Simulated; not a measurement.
# C3H9NSSi2: results and run times by method

C3H9NSSi2 (SMILES N#CCCS[SiH2][SiH3]) has 16 atoms, and is taken here as neutral and with spin multiplicity 1. A run at the r²SCAN-D4/def2-SVP level (155 basis functions) needed 2.0 s, on 4 threads of an Arm Neoverse V2.

Neighbour distances include: Si–S 2.16 Å, Si–Si 2.31 Å, C–S 1.82 Å, C–N 1.14 Å. Single points, run with an electronic-structure code. Each run used 4 threads of an Arm Neoverse V2.

| Method | Basis | Energy (hartree) | Wall time | Notes |
| --- | --- | --- | --- | --- |
| r²SCAN-D4 | def2-SVP (155 functions) | −1151.03457 | 2.0 s | no search from other starts |
| HF | STO-3G (56 functions) | −1135.60222 | 0.18 s |  |

No cost ratio is given, since the runs differ in settings.

The r²SCAN-D4/def2-SVP run was launched with `dft run input.yaml --threads 4 --pin off --max-ram 7830MiB --events-out events.jsonl --progress --plain --runs-dir runs`.

Times are wall-clock times, each measured once on a host shared with other jobs, which makes it rough. The program was a development build of December 2026, and later builds may differ in speed. Unless noted, its times include a search for a lower state from other starts. The results hold for the settings shown, and need not be converged.
